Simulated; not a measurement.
# Timings for C22H14: PBE and PBE0

C22H14 (SMILES c1ccc2cc3cc4cc5ccccc5cc4cc3cc2c1) has 36 atoms, and is taken here as neutral and with spin multiplicity 3, which need not be its ground state. A run at the PBE0-D4/def2-SVP level (378 basis functions) took 19 s, on 8 threads of an Intel Xeon Platinum 8488C (Sapphire Rapids). Every run below took under a minute.

Neighbour distances: C–C 1.38 to 1.46 Å, C–H 1.10 Å. Single points, run with an electronic-structure code. Settings: def2-SVP (378 functions); unrestricted; no search from other starts. Hardware for each run: 8 threads of an Intel Xeon Platinum 8488C (Sapphire Rapids).

| Method | Energy (hartree) | Wall time | Notes |
| --- | --- | --- | --- |
| PBE-D4 | −845.15423 | 8.5 s | started from an earlier run |
| PBE0-D4 | −845.21978 | 19 s |  |

No cost ratio is given, since the runs differ in settings.

The PBE0-D4 run was launched with `dft run in.yaml --threads 8 --pin off --events-out ev --progress --plain --max-ram 19148MiB`.

Each time is the wall time of a single run on a host shared with other jobs, which makes it rough. The program was a development build of December 2026, and later builds may differ in speed. Results belong to these settings; their convergence is not shown here.
